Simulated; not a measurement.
Timings for TiCo2Si: PBE and r²SCAN

The system is a crystal of composition TiCo2Si. A relaxation of cell and atoms at the r²SCAN level (4 atoms, 14×14×14 k mesh) finished in 4.2 min, on 1 thread of an Arm Neoverse V1. Every run below took under five minutes.

Starting cell: 4 atoms, space group Fm-3m, edges of 4.066 Å, angles of 60°, 11.88 Å³ per atom. Relaxation of cell and atoms, run with an electronic-structure code. Further output: populations. Settings: plane waves to 500 eV with PAW; a 14×14×14 k mesh; spin-polarised. r²SCAN took 4.2 min on 1 thread of an Arm Neoverse V1. Result: relaxed volume 11.66 Å³/atom, no gap, net moment 2.00 μB.

Starting cell: 4 atoms, space group Fm-3m, edges of 4.042 Å, angles of 60°, 11.67 Å³ per atom. Relaxation of cell and atoms, computed with an electronic-structure code. Further output: populations. Settings: plane waves to 420 eV with PAW; a 6×6×6 k mesh; spin-polarised. PBE took 18 s on 1 thread of an Arm Neoverse V1. Result: relaxed volume 11.88 Å³/atom, no gap, net moment 2.00 μB.

The r²SCAN run was launched with:
    dft run input.yaml --threads 1 --pin off --max-ram 2560MiB --backend cpu --events-out ev --progress --plain --runs-dir out

Times are wall-clock times, each measured once on a shared host, where other jobs can slow it. The times of the program are those of a development build of December 2026. With spin, its times can include a search for a lower state. Some runs may not have reached the lowest state. Results belong to these settings; their convergence is not shown here.
